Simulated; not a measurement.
# KNb6S8 at 2 levels of theory: results, times and hardware

The system is a crystal of composition KNb6S8. A run at the r²SCAN level (15 atoms, 4×4×10 k mesh) finished in 2.7 min, on 1 thread of an Arm Neoverse V2. Every run below took under five minutes.

Cell: 15 atoms, space group P-3, edges of 9.734, 9.734 and 3.413 Å, angles of 90°, 90° and 120°, 18.67 Å³ per atom. Single points with forces and stress, run with an electronic-structure code. Settings: no spin polarisation. Each run used 1 thread of an Arm Neoverse V2.

| Method | Basis | k mesh | Gap (eV) | Pressure (GPa) | Largest force (eV/Å) | Wall time | Notes |
| --- | --- | --- | --- | --- | --- | --- | --- |
| PBE | PAW, 420 eV | 3×3×6 | none | −1.1 | 0.172 | 21 s |  |
| r²SCAN | PAW, 500 eV | 4×4×10 | none | −1.7 | 0.164 | 2.7 min | also populations, fields on a grid and field gradients |

No cost ratio is given, since the runs differ in settings.

The r²SCAN run was launched with `dft run input.yaml --threads 1 --pin off --max-ram 3072MiB --backend cpu --events-out ev --progress --plain --runs-dir out`.

Times are wall-clock times, each measured once on a shared host, where other jobs can slow it. The program was a development build of December 2026, and later builds may differ in speed. Results belong to these settings; their convergence is not shown here.
